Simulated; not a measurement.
# What PBE and PBE0 cost for Sn4O8

Sn4O8 has 12 atoms, and is taken here as neutral and with spin multiplicity 3, which need not be its ground state. A run at the PBE0-D4/def2-SVP level (216 basis functions) needed 34 s, on 4 threads of an Arm Neoverse V2.

Neighbour distances: Sn–Sn 3.27 to 3.42 Å, Sn–O 2.07 to 2.39 Å, O–O 1.34 to 1.46 Å. Single points, run with an electronic-structure code. Settings: def2-SVP (216 functions); unrestricted; no search from other starts; core potential. Each one ran with 4 threads of an Arm Neoverse V2.

| Method | Energy (hartree) | Wall time | Notes |
| --- | --- | --- | --- |
| PBE-D4 | −1457.95748 | 14 s | started from an earlier run |
| PBE0-D4 | −1457.88642 | 34 s |  |

No ratio is drawn from the two times, since the runs differ in settings.

The PBE0-D4 run was launched with `dft run in.yaml --threads 4 --pin off --events-out ev --progress --plain --max-ram 6963MiB`.

Times are wall-clock times, each measured once on a host shared with other jobs, which makes it rough. The times of the program are those of a development build of December 2026. The results hold for the settings shown, and need not be converged.
